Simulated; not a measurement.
# How long does r²SCAN take for C2H8GeO?

C2H8GeO (SMILES C[O+](C)[GeH2]) has 12 atoms, and is taken here with a charge of +1 and with spin multiplicity 2. A run at the r²SCAN-D4/def2-SVP level (114 basis functions) took 4.2 s, on 2 threads of an Arm Neoverse V1.

Neighbour distances: Ge–O 2.09 Å, C–O 1.43 Å, Ge–H 1.60 Å, C–H 1.09 Å. Single points, run with an electronic-structure code. Settings: unrestricted. Each one ran with 2 threads of an Arm Neoverse V1.
- r²SCAN-D4 (def2-SVP, 114 functions; no search from other starts): 4.2 s; energy −2232.44584 hartree
- HF (STO-3G, 41 functions): 0.30 s; energy −2204.86208 hartree

No ratio is drawn from the two times, since the runs differ in settings.

The r²SCAN-D4/def2-SVP run was launched with `dft run input.yaml --threads 2 --pin off --max-ram 4350MiB --events-out events.jsonl --progress --plain --runs-dir runs`.

Each time is the wall time of a single run on a host shared with other jobs, which makes it rough. The times of the program are those of a development build of December 2026. Unless noted, its times include a search for a lower state from other starts. The results hold for the settings shown, and need not be converged.
